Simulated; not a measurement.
# What PBEsol and HSE06 cost for Ge20Si44

The system is an interface cell of composition Ge20Si44. A run at the HSE06+SOC level (64 atoms, 2×2×1 k mesh) took 6.9 min, on one NVIDIA GB300 GPU and 8 threads of an Arm Neoverse V2.

Cell: 64 atoms, edges of 8.026, 8.026 and 21.378 Å, angles of 90°. Single point with forces, populations and analysis of states, run with an electronic-structure code. Settings: plane waves to 420 eV with PAW; a 2×2×1 k mesh; noncollinear spin. HSE06+SOC took 6.9 min on one NVIDIA GB300 GPU and 8 threads of an Arm Neoverse V2. Result: gap 0.32 eV, largest force 0.033 eV/Å.

Another structure of this composition, at the start: 64 atoms, edges of 8.026, 8.026 and 21.534 Å, angles of 90°. Relaxation of the atoms and part of the cell, computed with an electronic-structure code. Further output: populations. Settings: plane waves to 420 eV with PAW; a 3×3×1 k mesh; no spin polarisation. PBEsol took 13 s on one NVIDIA GB300 GPU and 8 threads of an Arm Neoverse V2. Result: gap 0.02 eV.

The HSE06+SOC run was launched with `dft run in.yaml --threads 8 --pin off --max-ram 118750MiB --runs-dir r --events-out ev --progress --plain --backend cuda --devices 0,`.

Times are wall-clock times, each measured once on a shared host, where other jobs can slow it. Other jobs may have used the GPU too. The times of the program are those of a development build of December 2026. With spin, its times can include a search for a lower state. Gaps lie between the cell's highest filled and lowest empty level on the k mesh. The results hold for the settings shown, and need not be converged.
